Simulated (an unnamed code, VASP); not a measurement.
# Timings for K3ScSb2: PBEsol and r²SCAN

The system is a crystal of composition K3ScSb2. A relaxation of cell and atoms at the r²SCAN+rVV10 level (6 atoms, 8×8×8 k mesh) took 6.7 min in the unnamed code, on 2 threads of an Arm Neoverse V2.

Starting cell: 6 atoms, space group Immm, edges of 10.612 Å, angles of 162.6°, 143.7° and 40.5°, 35.29 Å³ per atom. Relaxation of cell and atoms, computed with the unnamed code. Settings: plane waves to 500 eV with PAW; an 8×8×8 k mesh; no spin polarisation. r²SCAN+rVV10 took 6.7 min on 2 threads of an Arm Neoverse V2. Result: relaxed volume 36.15 Å³/atom, no gap.

The cell is the same as at the start above. Single point with forces and stress, run with VASP 6.6.1. Settings: plane waves to 500 eV with PAW (K_sv, Sb, Sc_sv); a 6×6×6 k mesh; no spin polarisation; PBEsol. Result: no gap, pressure 0.1 GPa.

The r²SCAN+rVV10 run was launched with `dft run input.yaml --threads 2 --pin off --max-ram 2211MiB --backend cpu --events-out ev --progress --plain --runs-dir out`.

Times are wall-clock times, each measured once on a shared host, where other jobs can slow it. The times of the unnamed code are those of a development build of December 2026. The results hold for the settings shown, and need not be converged.
